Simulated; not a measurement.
# The cost of calculations on C5H11NS

C5H11NS (SMILES NC1CC(CS)C1) has 18 atoms, and is taken here as neutral and with spin multiplicity 1. A run at the r²SCAN-D4/def2-SVP level (157 basis functions) needed 2.5 s, on 4 threads of an Arm Neoverse V1. Every run below took under ten seconds.

Neighbour distances include: C–S 1.83 Å, C–N 1.44 Å, C–C 1.51 to 1.55 Å, S–H 1.33 Å. Single points, run with an electronic-structure code. Hardware for each run: 4 threads of an Arm Neoverse V1.

| Method | Basis | Energy (hartree) | Wall time | Notes |
| --- | --- | --- | --- | --- |
| r²SCAN-D4 | def2-SVP (157 functions) | −649.57679 | 2.5 s | no search from other starts |
| HF | STO-3G (50 functions) | −640.33685 | 0.22 s |  |

No cost ratio is given, since the runs differ in settings.

The r²SCAN-D4/def2-SVP run was launched with `dft run input.yaml --threads 4 --pin off --max-ram 7830MiB --events-out events.jsonl --progress --plain --runs-dir runs`.

Each time is the wall time of a single run on a host shared with other jobs, which makes it rough. The program was a development build of December 2026, and later builds may differ in speed. Unless noted, its times include a search for a lower state from other starts. The results hold for the settings shown, and need not be converged.
